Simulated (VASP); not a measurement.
# Si21H8F4 at 2 levels of theory: results, times and hardware

The system is a slab of composition Si21H8F4. A run at the r²SCAN level (33 atoms, 2×2×1 k mesh) needed 33 min in VASP, with 1 MPI rank on an Intel Xeon.

Cell: 33 atoms, edges of 7.679, 7.679 and 19.256 Å, angles of 90°. Single point with forces, stress and fields on a grid, computed with VASP 6.6.1. Settings: plane waves to 520 eV with PAW (F, H, Si); a 1×1×1 k mesh; no spin polarisation. PBE-D3(BJ) took 3.7 min with 1 MPI rank on an Intel Xeon. Result: gap 1.13 eV, largest force 3.489 eV/Å.

The forces show that the atoms are well away from equilibrium.

Another structure of this composition: 33 atoms, edges of 7.679, 7.679 and 18.256 Å, angles of 90°. Single point with forces, stress and fields on a grid, run with VASP 6.6.1. Settings: plane waves to 580 eV with PAW (F, H, Si); a 2×2×1 k mesh; no spin polarisation. r²SCAN took 33 min with 1 MPI rank on an Intel Xeon. Result: gap 0.73 eV, largest force 0.843 eV/Å.

The forces show that the atoms are well away from equilibrium. The time of r²SCAN includes a first step with PBE, which took 12 min.

Each step of the r²SCAN run was launched with `mpirun -np 1 vasp_std > vasp.out`.

Each time is the wall time of a single run on a host shared with other jobs, which makes it rough. Gaps lie between the cell's highest filled and lowest empty level on the k mesh. The 1×1×1 mesh is coarse, and a denser one would cost more. Results belong to these settings; their convergence is not shown here.
